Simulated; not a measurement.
# The cost of calculations on CH5BFNS

CH5BFNS has 10 atoms, and is taken here as neutral and with spin multiplicity 1. A run at the CCSD(T)/def2-TZVPP level (236 basis functions) finished in 1.7 min, on 4 threads of an Arm Neoverse V1.

Neighbour distances include: B–S 1.83 Å, B–F 1.34 Å, C–N 1.45 Å, B–N 1.39 Å. The geometry need not be a minimum. Single points, run with an electronic-structure code. Each run used 4 threads of an Arm Neoverse V1.

| Method | Basis | Energy (hartree) | Correlation energy (hartree) | HOMO–LUMO gap (eV) | Wall time | Notes |
| --- | --- | --- | --- | --- | --- | --- |
| BLYP-D4 | def2-TZVPP (236 functions) | −618.93835 | – | – | 1.7 s |  |
| PBE-D4 | def2-TZVPP (236 functions) | −618.56346 | – | – | 1.6 s |  |
| B97M-V | def2-TZVPP (236 functions) | −618.85439 | – | – | 7.0 s |  |
| r²SCAN-D4 | def2-TZVPP (236 functions) | −618.84997 | – | – | 3.4 s |  |
| HF | STO-3G (34 functions) | −609.77532 | – | – | 0.10 s |  |
| B3LYP-D4 | def2-TZVPP (236 functions) | −619.02633 | – | – | 2.0 s |  |
| PBE0-D4 | def2-TZVPP (236 functions) | −618.61234 | – | 7.62 | 2.3 s |  |
| ωB97M-V | def2-TZVPP (236 functions) | −618.88709 | – | – | 6.5 s |  |
| B2PLYP | def2-TZVPP (236 functions) | −618.70347 | – | – | 4.3 s | 9 frozen orbitals |
| MP2 | def2-QZVPP (448 functions) | −618.12308 | −0.97853 | – | 17 s | 9 frozen orbitals |
| RPA@PBE | def2-TZVPP (236 functions) | −618.52895 | −1.46131 | – | 4.2 s | 9 frozen orbitals |
| CCSD(T) | def2-TZVPP (236 functions) | −618.10511 | −0.98180 | – | 1.7 min | 9 frozen orbitals |

At the same numerical settings on the same kind of machine, B2PLYP/def2-TZVPP took about 2.8 times as long as PBE-D4/def2-TZVPP, RPA@PBE/def2-TZVPP about 2.7 times and CCSD(T)/def2-TZVPP about 67 times. No ratio to PBE-D4/def2-TZVPP is drawn for MP2/def2-QZVPP, since the runs differ in settings.

The CCSD(T)/def2-TZVPP run was launched with `dft run in.yaml --threads 4 --pin off --events-out ev --progress --plain --max-ram 9574MiB`.

Each time is the wall time of a single run on a host shared with other jobs, which makes it rough. The times of the program are those of a development build of December 2026. Unless noted, its times include a search for a lower state from other starts. Results belong to these settings; their convergence is not shown here.
